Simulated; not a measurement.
# Timings for Ba2TaGaO6: PBE and r²SCAN

The system is a crystal of composition Ba2TaGaO6. A run at the r²SCAN level (10 atoms, 6×6×6 k mesh) finished in 12 s, on 2 threads of an Arm Neoverse V1.

Cell: 10 atoms, space group Fm-3m, edges of 5.701 Å, angles of 60°, 13.10 Å³ per atom. Single points with forces, stress and bands on a path, run with an electronic-structure code. Settings: a 6×6×6 k mesh; no spin polarisation. Hardware for each run: 2 threads of an Arm Neoverse V1.

| Method | Basis | Gap (eV) | Pressure (GPa) | Largest force (eV/Å) | Wall time |
| --- | --- | --- | --- | --- | --- |
| PBE | PAW, 420 eV | 4.03 | 4.2 | 0.027 | 5.5 s |
| r²SCAN | PAW, 500 eV | 4.46 | 0.0 | 0.000 | 12 s |

No ratio is drawn from the two times, since the runs differ in settings.

The r²SCAN run was launched with `dft run input.yaml --threads 2 --pin off --max-ram 3686MiB --backend cpu --events-out ev --progress --plain --runs-dir out`.

Each time is the wall time of a single run on a shared host, where other jobs can slow it. The program was a development build of December 2026, and later builds may differ in speed. Gaps are read on the k mesh, which can miss the band edges. Results belong to these settings; their convergence is not shown here.
